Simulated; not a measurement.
# Timings for Mg2Al: PBE, CCSD(T) and more

Mg2Al has 3 atoms, and is taken here with a charge of +1 and with spin multiplicity 1. A run at the CCSD(T)/def2-TZVPP level (106 basis functions) took 2.4 s, on 4 threads of an AMD EPYC 7B13 (Zen 3), building on an earlier run. Every run below took under ten seconds.

Neighbour distances: Mg–Al 2.73 Å, Mg–Mg 3.09 Å. Single points, run with an electronic-structure code. Each one ran with 4 threads of an AMD EPYC 7B13 (Zen 3).
- PBE-D4 (def2-TZVP, 101 functions; no search from other starts; started from an earlier run): 0.50 s; energy −641.96656 hartree, HOMO–LUMO gap 1.51 eV
- r²SCAN-D4 (def2-TZVP, 101 functions; no search from other starts; started from an earlier run): 1.0 s; energy −642.24682 hartree, HOMO–LUMO gap 1.65 eV
- PBE0-D4 (def2-TZVP, 101 functions): 0.85 s; energy −642.01783 hartree, HOMO–LUMO gap 2.86 eV
- CCSD(T) (def2-TZVPP, 106 functions; 7 frozen orbitals; no search from other starts; started from an earlier run): 2.4 s; energy −641.38016 hartree, correlation energy −0.47687 hartree

No ratio to PBE-D4/def2-TZVP is drawn for r²SCAN-D4/def2-TZVP, PBE0-D4/def2-TZVP or CCSD(T)/def2-TZVPP, because of different settings or a start from an earlier run.

The CCSD(T)/def2-TZVPP run was launched with `dft run in.yaml --threads 4 --pin off --events-out ev --progress --plain --max-ram 3916MiB`.

Each time is the wall time of a single run on a shared host, where other jobs can slow it. The times of the program are those of a development build of December 2026. Unless noted, its times include a search for a lower state from other starts. The results hold for the settings shown, and need not be converged.
